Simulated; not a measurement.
# Timings for B5As5: PBE, MP2 and more

B5As5 has 10 atoms, and is taken here as neutral and with spin multiplicity 1. A run at the MP2/def2-SVP level (230 basis functions) needed 17 s, on 4 threads of an Arm Neoverse V1, building on an earlier run.

Neighbour distances: As–As 2.36 Å, B–As 1.93 to 2.18 Å, B–B 1.70 to 1.78 Å. Single points, run with an electronic-structure code. Settings: no search from other starts; started from an earlier run. Each run used 4 threads of an Arm Neoverse V1.

| Method | Basis | Energy (hartree) | Correlation energy (hartree) | HOMO–LUMO gap (eV) | Dipole (D) | Wall time | Notes |
| --- | --- | --- | --- | --- | --- | --- | --- |
| PBE-D4 | def2-TZVP (395 functions) | −11301.91690 | – | 1.02 | 2.80 | 19 s | also forces |
| r²SCAN-D4 | def2-TZVP (395 functions) | −11303.62783 | – | 1.11 | – | 31 s |  |
| HF | def2-TZVP (395 functions) | −11294.41689 | – | 6.61 | – | 59 s |  |
| PBE0-D4 | def2-TZVP (395 functions) | −11302.23532 | – | 2.35 | – | 49 s |  |
| B2PLYP | def2-TZVP (395 functions) | −11301.74509 | – | – | – | 60 s | 50 frozen orbitals |
| MP2 | def2-SVP (230 functions) | −11294.51142 | −1.61501 | – | – | 17 s | 50 frozen orbitals |

No ratio to PBE-D4/def2-TZVP is drawn for the higher levels, since the runs differ in settings.

The MP2/def2-SVP run was launched with `dft run in.yaml --threads 4 --pin off --events-out ev --progress --plain --max-ram 6963MiB`.

Each time is the wall time of a single run on a shared host, where other jobs can slow it. The times of the program are those of a development build of December 2026. The results hold for the settings shown, and need not be converged.
